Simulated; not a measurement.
# What PBE and r²SCAN cost for LiTlSe2

The system is a crystal of composition LiTlSe2. A run at the r²SCAN level (8 atoms, 6×4×4 k mesh) needed 18 s, on 2 threads of an Intel Xeon 6975P-C (Granite Rapids). Every run below took under five minutes.

Cell: 8 atoms, space group Pmc2_1, edges of 4.262, 7.365 and 6.972 Å, angles of 90°, 27.36 Å³ per atom. Single points with forces and stress, computed with an electronic-structure code. Settings: a 6×4×4 k mesh; no spin polarisation. Each run used 2 threads of an Intel Xeon 6975P-C (Granite Rapids).
- PBE (plane waves to 420 eV with PAW; also bands on a path): 9.6 s; gap 0.63 eV, pressure 1.3 GPa, largest force 0.192 eV/Å
- r²SCAN (plane waves to 500 eV with PAW): 18 s; gap 0.90 eV, pressure 0.0 GPa, largest force 0.005 eV/Å

No cost ratio is given, since the runs differ in settings.

Starting cell: 8 atoms, space group Pmc2_1, edges of 4.248, 7.270 and 6.926 Å, angles of 90°, 26.73 Å³ per atom. Relaxation of cell and atoms, computed with an electronic-structure code. Further output: fields on a grid. Settings: plane waves to 500 eV with PAW; a 6×4×4 k mesh; no spin polarisation. r²SCAN+rVV10 took 1.8 min on 4 threads of an Arm Neoverse V1. Result: relaxed volume 26.77 Å³/atom, gap 0.90 eV.

The r²SCAN run was launched with `dft run input.yaml --threads 2 --pin off --max-ram 3686MiB --backend cpu --events-out ev --progress --plain --runs-dir out`.

Each time is the wall time of a single run on a shared host, where other jobs can slow it. The times of the program are those of a development build of December 2026. Gaps are read on the k mesh, which can miss the band edges. Results belong to these settings; their convergence is not shown here.
